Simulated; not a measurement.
# HfH3S3Cl at 2 levels of theory: results, times and hardware

HfH3S3Cl has 8 atoms, and is taken here as neutral and with spin multiplicity 1. A run at the CCSD(T)/def2-SVP level (119 basis functions) needed 21 s, on 2 threads of an Arm Neoverse V2.

Neighbour distances: Hf–Cl 2.38 Å, Hf–S 2.22 to 2.67 Å, S–H 1.35 to 1.36 Å. Single points, computed with an electronic-structure code. Settings: core potential. Each one ran with 2 threads of an Arm Neoverse V2.

| Method | Basis | Energy (hartree) | Correlation energy (hartree) | Wall time | Notes |
| --- | --- | --- | --- | --- | --- |
| MP2 | def2-TZVPP (266 functions) | −1702.62915 | −1.05630 | 10 s | 20 frozen orbitals |
| CCSD(T) | def2-SVP (119 functions) | −1701.82318 | −0.83792 | 21 s | 20 frozen orbitals |

No cost ratio is given, since the runs differ in settings.

The CCSD(T)/def2-SVP run was launched with `dft run input.yaml --threads 2 --pin off --max-ram 5220MiB --events-out events.jsonl --progress --plain --runs-dir runs`.

Each time is the wall time of a single run on a shared host, where other jobs can slow it. The times of the program are those of a development build of December 2026. Unless noted, its times include a search for a lower state from other starts. The results hold for the settings shown, and need not be converged.
